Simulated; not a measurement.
The cost of calculations on Ga16As16HF

The system is a slab of composition Ga16As16HF. A run at the HSE06-D3(BJ) level (34 atoms, 2×2×1 k mesh) needed 32 s, on one NVIDIA H100 GPU and 4 threads of an AMD EPYC 7R13 (Zen 3). Every run below took under a minute.

Cell: 34 atoms, edges of 7.995, 11.306 and 21.496 Å, angles of 90°. Single points, computed with an electronic-structure code. Settings: a 2×2×1 k mesh; no spin polarisation. Each run used one NVIDIA H100 GPU and 4 threads of an AMD EPYC 7R13 (Zen 3).

Method        Basis        Gap (eV)  Largest force (eV/Å)  Wall time  Notes
PBE-D3(BJ)    PAW, 420 eV  0.59      1.371                 5.5 s      also forces
r²SCAN+rVV10  PAW, 500 eV  0.75      1.672                 17 s       also forces
HSE06-D3(BJ)  PAW, 420 eV  1.16      –                     32 s

No ratio to PBE-D3(BJ) is drawn for r²SCAN+rVV10 or HSE06-D3(BJ), since the runs differ in settings. From PBE-D3(BJ) to HSE06-D3(BJ) the gap goes from 0.59 to 1.16 eV. The forces show that the atoms are well away from equilibrium.

Times are wall-clock times, each measured once on a host shared with other jobs, which makes it rough. Other jobs may have used the GPU too. The program was a development build of December 2026, and later builds may differ in speed. Gaps lie between the cell's highest filled and lowest empty level on the k mesh. The results hold for the settings shown, and need not be converged.
